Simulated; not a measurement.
# Timings for B9As9: PBE, RPA@PBE and more

B9As9 has 18 atoms, and is taken here as neutral and with spin multiplicity 1. A run at the RPA@PBE/def2-SVP level (414 basis functions) finished in 13 s, on one NVIDIA H100 GPU and 2 threads of an AMD EPYC 7R13 (Zen 3), building on an earlier run. Every run below took under a minute.

Neighbour distances: As–As 2.49 to 2.65 Å, B–As 1.87 to 2.37 Å, B–B 1.64 to 1.90 Å. Single points, run with an electronic-structure code. Settings: no search from other starts.

| Method | Basis | Energy (hartree) | Correlation energy (hartree) | HOMO–LUMO gap (eV) | Dipole (D) | Wall time | Hardware | Notes |
| --- | --- | --- | --- | --- | --- | --- | --- | --- |
| PBE-D4 | def2-TZVP (711 functions) | −20343.48547 | – | 1.37 | – | 17 s | 1 × NVIDIA H100 + 2 threads, AMD EPYC 7R13 (Zen 3) | density fitting; started from an earlier run |
| r²SCAN-D4 | def2-TZVP (711 functions) | −20346.55601 | – | 1.53 | 2.86 | 16 s | 1 × NVIDIA H100 + 2 threads, AMD EPYC 7R13 (Zen 3) | density fitting; started from an earlier run; also forces |
| HF | STO-3G (207 functions) | −20102.93692 | – | 7.36 | – | 31 s | 2 threads, AMD EPYC 7R13 (Zen 3) |  |
| BHLYP-D4 | def2-TZVP (711 functions) | −20346.46184 | – | 4.00 | – | 12 s | 1 × NVIDIA H100 + 2 threads, AMD EPYC 7R13 (Zen 3) | density fitting; started from an earlier run |
| PBE0-D4 | def2-TZVP (711 functions) | −20344.06064 | – | 2.68 | – | 17 s | 1 × NVIDIA H100 + 2 threads, AMD EPYC 7R13 (Zen 3) | density fitting; started from an earlier run |
| r²SCAN0-D4 | def2-TZVP (711 functions) | −20346.40324 | – | 2.78 | – | 17 s | 1 × NVIDIA H100 + 2 threads, AMD EPYC 7R13 (Zen 3) | density fitting; started from an earlier run |
| MP2 | def2-SVP (414 functions) | −20330.17233 | −2.98429 | – | – | 9.0 s | 1 × NVIDIA H100 + 2 threads, AMD EPYC 7R13 (Zen 3) | 90 frozen orbitals; started from an earlier run |
| RPA@PBE | def2-SVP (414 functions) | −20331.14746 | −4.16945 | – | – | 13 s | 1 × NVIDIA H100 + 2 threads, AMD EPYC 7R13 (Zen 3) | 90 frozen orbitals; started from an earlier run |

No ratio to PBE-D4/def2-TZVP is drawn for the higher levels, because of different settings or a start from an earlier run. A busy host probably lengthened the run of PBE-D4/def2-TZVP.

The RPA@PBE/def2-SVP run was launched with `dft run in.yaml --threads 2 --pin off --events-out ev --progress --plain --max-ram 32768MiB --backend cuda --devices 0, --max-vram 18GiB`.

Each time is the wall time of a single run on a shared host, where other jobs can slow it. Other jobs may have used the GPU too. The times of the program are those of a development build of December 2026. Results belong to these settings; their convergence is not shown here.
